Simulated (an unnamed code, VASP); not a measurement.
# What HSE06 cost for Sn25O47

The system is a supercell of composition Sn25O47 with a charge of +2 per cell. A run at the HSE06 level (72 atoms, 1×1×1 shifted k mesh) finished in 19 s in the unnamed code, on one NVIDIA GB200 GPU and 8 threads of an Arm Neoverse V2.

Cell: 72 atoms, edges of 9.538, 9.538 and 9.636 Å, angles of 90°, 12.18 Å³ per atom. Single point with forces, populations and analysis of states, run with the unnamed code. Settings: plane waves to 420 eV with PAW; a 1×1×1 shifted k mesh; no spin polarisation; symmetry off. HSE06 took 19 s on one NVIDIA GB200 GPU and 8 threads of an Arm Neoverse V2. Result: gap 1.42 eV, largest force 0.509 eV/Å.

The forces show that the atoms are well away from equilibrium.

The cell is the same as above. Single point with forces and stress, run with VASP 6.6.1. Settings: plane waves to 520 eV with PAW (O, Sn_d); a 1×1×1 shifted k mesh; no spin polarisation; symmetry off. Result: largest force 0.170 eV/Å.

A busy host probably lengthened the run of PBEsol.

The HSE06 run was launched with `dft run in.yaml --threads 8 --pin off --max-ram 118750MiB --runs-dir r --events-out ev --progress --plain --backend cuda --devices 0, --max-vram 170GiB`.

Each time is the wall time of a single run on a host shared with other jobs, which makes it rough. Other jobs may have used the GPU too. The unnamed code was a development build of December 2026, and later builds may differ in speed. Gaps lie between the cell's highest filled and lowest empty level on the k mesh. Results belong to these settings; their convergence is not shown here.
